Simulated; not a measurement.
# What PBE and CCSD(T) cost for CH9NSSi2

CH9NSSi2 (SMILES N[SiH2]CS[SiH3]) has 14 atoms, and is taken here as neutral and with spin multiplicity 1. A run at the CCSD(T)/def2-TZVPP level (314 basis functions) took 3.8 s, on one NVIDIA H100 GPU and 2 threads of an AMD EPYC 7R13 (Zen 3). Every run below took under ten seconds.

Neighbour distances include: Si–S 2.13 Å, C–S 1.82 Å, Si–N 1.72 Å, Si–C 1.88 Å. Single points, computed with an electronic-structure code. Each one ran with one NVIDIA H100 GPU and 2 threads of an AMD EPYC 7R13 (Zen 3).

| Method | Basis | Energy (hartree) | Correlation energy (hartree) | HOMO–LUMO gap (eV) | Dipole (D) | Wall time | Notes |
| --- | --- | --- | --- | --- | --- | --- | --- |
| PBE-D4 | def2-TZVPP (314 functions) | −1074.97328 | – | 4.94 | 0.93 | 2.3 s | also forces |
| r²SCAN-D4 | def2-TZVPP (314 functions) | −1075.43483 | – | 5.53 | 0.96 | 2.5 s | also forces |
| B3LYP-D4 | def2-TZVPP (314 functions) | −1075.65804 | – | 6.58 | 0.88 | 2.0 s | also forces |
| PBE0-D4 | def2-TZVPP (314 functions) | −1075.07963 | – | 7.01 | – | 1.6 s |  |
| ωB97X-V | def2-TZVPP (314 functions) | −1075.39214 | – | 11.37 | – | 2.1 s |  |
| B2PLYP | def2-TZVPP (314 functions) | −1075.11387 | – | – | – | 3.7 s | 17 frozen orbitals |
| MP2 | def2-QZVPP (594 functions) | −1073.99793 | −0.88255 | – | – | 3.6 s | 17 frozen orbitals |
| CCSD(T) | def2-TZVPP (314 functions) | −1074.00646 | −0.92547 | – | – | 3.8 s | 17 frozen orbitals |

No ratio to PBE-D4/def2-TZVPP is drawn for the higher levels, because of different settings or a GPU on a shared host.

The CCSD(T)/def2-TZVPP run was launched with `dft run in.yaml --threads 2 --pin off --events-out ev --progress --plain --max-ram 22528MiB --backend cuda --devices 0, --max-vram 18GiB`.

Times are wall-clock times, each measured once on a host shared with other jobs, which makes it rough. Other jobs may have used the GPU too. The times of the program are those of a development build of December 2026. Unless noted, its times include a search for a lower state from other starts. Results belong to these settings; their convergence is not shown here.
